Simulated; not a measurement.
# How long does HSE06 take for Si64C63F?

The system is a supercell of composition Si64C63F with a charge of +2 per cell. A run at the HSE06 level (128 atoms, 1×1×1 shifted k mesh) finished in 70 s, on one NVIDIA H100 GPU and 4 threads of an AMD EPYC 7R13 (Zen 3), building on an earlier run. Every run below took under five minutes.

Cell: 128 atoms, edges of 12.388 Å, angles of 60°, 10.50 Å³ per atom. Single points with forces, computed with an electronic-structure code. Settings: spin-polarised; total moment held. Hardware for each run: one NVIDIA H100 GPU and 4 threads of an AMD EPYC 7R13 (Zen 3).
- PBE (plane waves to 420 eV with PAW (an earlier set); 2×2×2 shifted mesh; started from an earlier run; also populations, field gradients and analysis of states): 23 s; no gap, largest force 0.190 eV/Å, net moment 1.00 μB
- r²SCAN (plane waves to 500 eV with PAW (an earlier set); 2×2×2 shifted mesh): 11 s; no gap, largest force 0.355 eV/Å, net moment 1.00 μB
- HSE06 (plane waves to 420 eV with PAW (an earlier set); 1×1×1 shifted mesh; started from an earlier run; also populations, field gradients and analysis of states): 70 s; gap 0.49 eV, largest force 0.279 eV/Å, net moment 1.00 μB

No ratio to PBE is drawn for r²SCAN or HSE06, since the runs differ in settings. At one k point in this cell, the results of HSE06 may be off.

Each time is the wall time of a single run on a shared host, where other jobs can slow it. Other jobs may have used the GPU too. The times of the program are those of a development build of December 2026. With spin, its times can include a search for a lower state. Gaps lie between the cell's highest filled and lowest empty level on the k mesh. The results hold for the settings shown, and need not be converged.
